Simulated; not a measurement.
CH3AlO at 11 levels of theory: results, times and hardware

CH3AlO has 6 atoms, and is taken here as neutral and with spin multiplicity 1. A run at the CCSD(T)/def2-TZVPP level (146 basis functions) finished in 3.7 s, on 8 threads of a virtual AMD Turin. Every run below took under ten seconds.

Neighbour distances: Al–O 1.68 Å, Al–C 1.81 Å, O–H 0.96 Å, C–H 1.09 Å. The geometry need not be a minimum. Single points, computed with an electronic-structure code. Each run used 8 threads of a virtual AMD Turin.

Method     Basis                       Energy (hartree)  Correlation energy (hartree)  HOMO–LUMO gap (eV)  Wall time  Notes
BLYP-D4    def2-TZVPP (146 functions)  −357.57729        –                             –                   0.75 s
PBE-D4     def2-TZVPP (146 functions)  −357.32363        –                             –                   0.70 s
B97M-V     def2-TZVPP (146 functions)  −357.50831        –                             –                   1.5 s
r²SCAN-D4  def2-TZVPP (146 functions)  −357.50113        –                             –                   1.2 s
B3LYP-D4   def2-TZVPP (146 functions)  −357.62246        –                             –                   0.91 s
PBE0-D4    def2-TZVPP (146 functions)  −357.34452        –                             3.76                0.96 s
ωB97M-V    def2-TZVPP (146 functions)  −357.52910        –                             –                   2.0 s
B2PLYP     def2-TZVPP (146 functions)  −357.39129        –                             –                   1.4 s      7 frozen orbitals
MP2        def2-QZVPP (274 functions)  −356.94989        −0.52581                      –                   2.7 s      7 frozen orbitals
RPA@PBE    def2-TZVPP (146 functions)  −357.16689        −0.78965                      –                   1.7 s      7 frozen orbitals
CCSD(T)    def2-TZVPP (146 functions)  −356.93945        −0.52808                      –                   3.7 s      7 frozen orbitals

With matching settings and hardware, B2PLYP/def2-TZVPP took about as long as B97M-V/def2-TZVPP, RPA@PBE/def2-TZVPP about 1.2 times as long and CCSD(T)/def2-TZVPP about 2.5 times as long. No ratio to B97M-V/def2-TZVPP is drawn for B3LYP-D4/def2-TZVPP, PBE0-D4/def2-TZVPP or MP2/def2-QZVPP, because of different settings or a very short run.

The CCSD(T)/def2-TZVPP run was launched with:
    dft run in.yaml --threads 8 --pin off --events-out ev --progress --plain --max-ram 19148MiB

Times are wall-clock times, each measured once on a host shared with other jobs, which makes it rough. The program was a development build of December 2026, and later builds may differ in speed. Unless noted, its times include a search for a lower state from other starts. Results belong to these settings; their convergence is not shown here.
